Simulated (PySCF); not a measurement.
C7H9PS at 2 levels of theory: results, times and hardware

C7H9PS (SMILES CSc1ccc(C)pc1) has 18 atoms, and is taken here as neutral and with spin multiplicity 1. An NMR calculation at the PBE0/pcSseg-1 level (212 basis functions) needed 25 s in PySCF, on 1 thread of an AMD EPYC 9R14 (Zen 4). Every run below took under a minute.

Neighbour distances: C–S 1.77 to 1.80 Å, C–P 1.74 Å, C–C 1.39 to 1.50 Å, C–H 1.09 to 1.10 Å. NMR calculations, computed with PySCF 2.14.0 (with in-house routines). Settings: pcSseg-1 (212 functions); density fitting. Each run used 1 thread of an AMD EPYC 9R14 (Zen 4).

Method   Mean C shielding (ppm)  Mean H shielding (ppm)  HOMO–LUMO gap (eV)  Wall time  Notes
PBE0     70.9                    26.82                   4.72                25 s       continuum solvent, water
ωB97X-D  70.3                    27.16                   8.10                34 s

No cost ratio is given, since the runs differ in settings.

Each time is the wall time of a single run on a shared host, where other jobs can slow it. Results belong to these settings; their convergence is not shown here.
